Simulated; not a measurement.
# What HF and r²SCAN cost for C6H5NOS

C6H5NOS (SMILES C=Cc1sncc1C=O) has 14 atoms, and is taken here as neutral and with spin multiplicity 1. A run at the r²SCAN-D4/def2-SVP level (155 basis functions) needed 2.0 s, on 4 threads of an Arm Neoverse V2. Every run below took under ten seconds.

Neighbour distances include: N–S 1.63 Å, C–S 1.73 Å, C–O 1.21 Å, C–N 1.30 Å. Single points, computed with an electronic-structure code. Each one ran with 4 threads of an Arm Neoverse V2.

| Method | Basis | Energy (hartree) | Wall time | Notes |
| --- | --- | --- | --- | --- |
| r²SCAN-D4 | def2-SVP (155 functions) | −759.15391 | 2.0 s | no search from other starts |
| HF | STO-3G (54 functions) | −748.00668 | 0.22 s |  |

No cost ratio is given, since the runs differ in settings.

The r²SCAN-D4/def2-SVP run was launched with `dft run input.yaml --threads 4 --pin off --max-ram 7830MiB --events-out events.jsonl --progress --plain --runs-dir runs`.

Times are wall-clock times, each measured once on a host shared with other jobs, which makes it rough. The program was a development build of December 2026, and later builds may differ in speed. Unless noted, its times include a search for a lower state from other starts. The results hold for the settings shown, and need not be converged.
